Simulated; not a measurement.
# HfB11N12: results and run times by method

The system is a supercell of composition HfB11N12 with a charge of +1 per cell. A run at the HSE06 level (24 atoms, 1×1×1 shifted k mesh) needed 6.1 s, on one NVIDIA H100 GPU and 4 threads of an AMD EPYC 7R13 (Zen 3). Every run below took under ten seconds.

Cell: 24 atoms, edges of 5.099, 5.099 and 7.649 Å, angles of 60°, 5.86 Å³ per atom. Single points with forces, populations and analysis of states, computed with an electronic-structure code. Settings: a 1×1×1 shifted k mesh; no spin polarisation; symmetry off.

| Method | Basis | Gap (eV) | Largest force (eV/Å) | Wall time | Hardware |
| --- | --- | --- | --- | --- | --- |
| r²SCAN | PAW, 500 eV | 4.61 | 0.377 | 4.1 s | 4 threads, AMD EPYC 7R13 (Zen 3) |
| HSE06 | PAW, 420 eV | 5.65 | 0.300 | 6.1 s | 1 × NVIDIA H100 + 4 threads, AMD EPYC 7R13 (Zen 3) |

No ratio is drawn from the two times, since the runs differ in hardware and settings. At one k point in this cell, the results of HSE06 may be off.

The HSE06 run was launched with `dft run in.yaml --threads 4 --pin off --max-ram 42750MiB --runs-dir r --events-out ev --progress --plain --backend cuda --devices 0, --max-vram 37GiB`.

Times are wall-clock times, each measured once on a shared host, where other jobs can slow it. Other jobs may have used the GPU too. The times of the program are those of a development build of December 2026. Gaps lie between the cell's highest filled and lowest empty level on the k mesh. The 1×1×1 mesh is coarse, and a denser one would cost more. The results hold for the settings shown, and need not be converged.
